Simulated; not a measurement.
# How long does HSE06 take for Hf32O63Cl?

The system is a supercell of composition Hf32O63Cl. A run at the HSE06 level (96 atoms, 1×1×1 shifted k mesh) needed 2.9 min, on one NVIDIA GB300 GPU and 8 threads of an Arm Neoverse V2. Every run below took under ten minutes.

Cell: 96 atoms, edges of 10.192, 10.353 and 10.541 Å, angles of 90°, 99.6° and 90°, 11.42 Å³ per atom. Single points with forces, populations and analysis of states, computed with an electronic-structure code. Settings: a 1×1×1 shifted k mesh; spin-polarised; symmetry off.

| Method | Basis | Gap (eV) | Largest force (eV/Å) | Net moment (μB) | Wall time | Hardware |
| --- | --- | --- | --- | --- | --- | --- |
| PBE | PAW, 420 eV | 0.22 | 0.170 | 1.00 | 15 s | 1 × NVIDIA H100 + 4 threads, AMD EPYC 7R13 (Zen 3) |
| r²SCAN | PAW, 500 eV | 0.31 | 0.219 | 1.00 | 17 s | 1 × NVIDIA GB300 + 8 threads, Arm Neoverse V2 |
| HSE06 | PAW, 420 eV | 0.77 | 0.501 | 1.00 | 2.9 min | 1 × NVIDIA GB300 + 8 threads, Arm Neoverse V2 |
| PBE0 | PAW, 420 eV | 1.47 | 0.561 | 1.00 | 5.1 min | 1 × NVIDIA H100 + 4 threads, AMD EPYC 7R13 (Zen 3) |

No ratio to PBE is drawn for r²SCAN, HSE06 or PBE0, because of different hardware or settings or searches for a lower state. From PBE to HSE06 the gap goes from 0.22 to 0.77 eV.

The HSE06 run was launched with `dft run in.yaml --threads 8 --pin off --max-ram 118750MiB --runs-dir r --events-out ev --progress --plain --backend cuda --devices 0,`.

Each time is the wall time of a single run on a shared host, where other jobs can slow it. Other jobs may have used the GPU too. The program was a development build of December 2026, and later builds may differ in speed. With spin, its times can include a search for a lower state. Gaps lie between the cell's highest filled and lowest empty level on the k mesh. The results hold for the settings shown, and need not be converged.
